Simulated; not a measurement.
# The cost of calculations on CH6BFNO

CH6BFNO has 11 atoms, and is taken here with a charge of −1 and with spin multiplicity 1. A run at the HSE06/def2-TZVPD level (245 basis functions) needed 8.7 s, on 1 thread of an Intel Xeon at 2.7 GHz. Every run below took under a minute.

Neighbour distances include: B–F 1.44 Å, C–O 1.37 Å, B–O 1.52 Å, B–N 1.53 Å. Single points, computed with an electronic-structure code. Settings: def2-TZVPD (245 functions). Each run used 1 thread of an Intel Xeon at 2.7 GHz.

| Method | Energy (hartree) | Wall time |
| --- | --- | --- |
| SVWN5 | −294.37723 | 4.2 s |
| BHLYP-D3(BJ)-ATM | −296.51685 | 12 s |
| HSE06 | −296.31341 | 8.7 s |

At the same numerical settings on the same kind of machine, HSE06 took about 2.1 times as long as SVWN5. No ratio to SVWN5 is drawn for BHLYP-D3(BJ)-ATM, because of possibly different loads on the hosts.

The HSE06 run was launched with `dft run molecule.yaml --threads 1 --pin off --max-ram 2610MiB --events-out events.jsonl --progress --plain --runs-dir runs`.

Times are wall-clock times, each measured once on a host shared with other jobs, which makes it rough. The program was a development build of December 2026, and later builds may differ in speed. Unless noted, its times include a search for a lower state from other starts. The results hold for the settings shown, and need not be converged.
